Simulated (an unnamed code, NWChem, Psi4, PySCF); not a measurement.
# AgCl at 18 levels of theory: results, times and hardware

AgCl (SMILES [Cl][Ag]) has 2 atoms, and is taken here as neutral and with spin multiplicity 3, which need not be its ground state. A run at the CCSD(T)/def2-TZVPP level (98 basis functions) took 48 s in the unnamed code, on 1 thread of an Arm Neoverse V2.

Neighbour distances: Ag–Cl 2.29 Å. Single points, run with the unnamed code. Settings: unrestricted.

| Method | Basis | Energy (hartree) | Correlation energy (hartree) | Wall time | Hardware | Notes |
| --- | --- | --- | --- | --- | --- | --- |
| BLYP | STO-3G (36 functions) | −5603.52049 | – | 23 s | 1 thread, Arm Neoverse V1 |  |
| PBE | STO-3G (36 functions) | −5602.91799 | – | 40 s | 1 thread, Arm Neoverse V1 |  |
| r²SCAN | STO-3G (36 functions) | −5603.83973 | – | 90 s | 1 thread, Arm Neoverse V1 |  |
| HF | STO-3G (36 functions) | −5601.21912 | – | 2.2 s | 1 thread, Arm Neoverse V1 |  |
| B3LYP | STO-3G (36 functions) | −5603.68878 | – | 17 s | 1 thread, Arm Neoverse V1 |  |
| HSE06 | STO-3G (36 functions) | −5603.29988 | – | 24 s | 1 thread, Arm Neoverse V1 |  |
| PBE0 | STO-3G (36 functions) | −5603.29121 | – | 38 s | 1 thread, Arm Neoverse V1 |  |
| B2PLYP | STO-3G (36 functions) | −5603.09397 | – | 24 s | 1 thread, Arm Neoverse V1 | 19 frozen orbitals |
| MP2 | STO-3G (36 functions) | −5601.23437 | −0.01525 | 3.9 s | 1 thread, Arm Neoverse V1 | 19 frozen orbitals |
| CCSD(T) | STO-3G (36 functions) | −5601.24289 | −0.02378 | 4.5 s | 1 thread, Arm Neoverse V1 | 19 frozen orbitals |
| CCSD(T) | def2-TZVPP (98 functions) | −606.41396 | −0.85749 | 48 s | 1 thread, Arm Neoverse V2 | 5 frozen orbitals; core potential |
| CCSDT | STO-3G (36 functions) | −5601.24329 | −0.02417 | 10 s | 1 thread, Arm Neoverse V1 | 19 frozen orbitals |
| CCSDT(Q) | STO-3G (36 functions) | −5601.24337 | −0.02425 | 16 s | 1 thread, Arm Neoverse V1 | 19 frozen orbitals |
| full CI | STO-3G (36 functions) | −5601.24333 | – | 22 s | 1 thread, Arm Neoverse V1 | 19 frozen orbitals |

No ratio to PBE/STO-3G is drawn for the higher levels, because of different hardware or settings or searches for a lower state. CCSDT(Q)/STO-3G lies 0.48 millihartree below CCSD(T)/STO-3G.

The geometry is the same as above. Single points, run with Psi4 1.11. Settings: def2-TZVPP (98 functions); unrestricted; core potential.

| Method | Energy (hartree) | Correlation energy (hartree) | Dipole (D) | Hardware | Notes |
| --- | --- | --- | --- | --- | --- |
| PBE | −606.95644 | – | 0.07 | 1 thread, Intel Xeon Platinum 8259CL (Cascade Lake) | also forces |
| M06-L | −607.21967 | – | 0.30 | 1 thread, Intel Xeon Platinum 8375C (Ice Lake) | also forces |
| HF | −605.55647 | – | 2.02 | 1 thread, Intel Xeon Platinum 8259CL (Cascade Lake) | also forces |
| ωB97X | −607.12966 | – | 0.52 | 1 thread, Intel Xeon Platinum 8375C (Ice Lake) | also forces |
| DSD-PBEP86 | −606.65932 | – | – | 1 thread, AMD EPYC 7R43 (Zen 3) | 5 frozen orbitals; density fitting for correlation |
| MP2 | −606.38794 | −0.83147 | – | 1 thread, Intel Xeon Platinum 8259CL (Cascade Lake) | 5 frozen orbitals |
| MP3 | −606.37098 | −0.81451 | – | 1 thread, AMD EPYC 7R43 (Zen 3) | 5 frozen orbitals |
| CCSD | −606.38509 | −0.82862 | – | 1 thread, Intel Xeon Platinum 8259CL (Cascade Lake) | 5 frozen orbitals |

No ratio to PBE is drawn for the higher levels, since the runs differ in hardware or settings. MP2 gives 100 % of the correlation energy of CCSD. The T1 diagnostic reaches 0.054, so coupled cluster is less dependable here than usual.

The geometry is the same as above. Single points, computed with PySCF 2.14.0. Settings: def2-TZVPP (98 functions); unrestricted; core potential. Each one ran with 1 thread of an Arm Neoverse V2.

| Method | Energy (hartree) | Dipole (D) | Notes |
| --- | --- | --- | --- |
| PBE | −606.95644 | 0.07 |  |
| r²SCAN | −607.14994 | 0.69 |  |
| B3LYP | −607.19540 | 0.67 |  |
| B2PLYP | −606.90098 | – | 5 frozen orbitals |

The geometry is the same as above. Single points, run with NWChem 7.3.0. Settings: def2-TZVPP (98 functions); unrestricted; core potential.

| Method | Energy (hartree) | Correlation energy (hartree) | Dipole (D) | Hardware | Notes |
| --- | --- | --- | --- | --- | --- |
| PBE | −606.95489 | – | 0.65 | 1 thread, AMD EPYC 9R45 (Zen 5) |  |
| r²SCAN | −607.14995 | – | 0.69 | 1 thread, AMD EPYC 9R45 (Zen 5) |  |
| HF | −605.55462 | – | – | 1 thread, Intel Xeon Platinum 8488C (Sapphire Rapids) |  |
| B3LYP | −607.19194 | – | – | 1 thread, AMD EPYC 9R45 (Zen 5) |  |
| B2PLYP | −606.90098 | – | – | 1 thread, AMD EPYC 9R45 (Zen 5) | 5 frozen orbitals |
| MP2 | −606.39136 | −0.83674 | – | 1 thread, Intel Xeon Platinum 8488C (Sapphire Rapids) | 5 frozen orbitals |

The CCSD(T)/def2-TZVPP run was launched with `dft run in.yaml --threads 1 --pin off --max-ram 3480MiB --events-out events.jsonl --progress --plain --runs-dir runs`.

Times are wall-clock times, each measured once on a shared host, where other jobs can slow it. The times of the unnamed code are those of a development build of December 2026. Unless noted, its times include a search for a lower state from other starts. The results hold for the settings shown, and need not be converged.
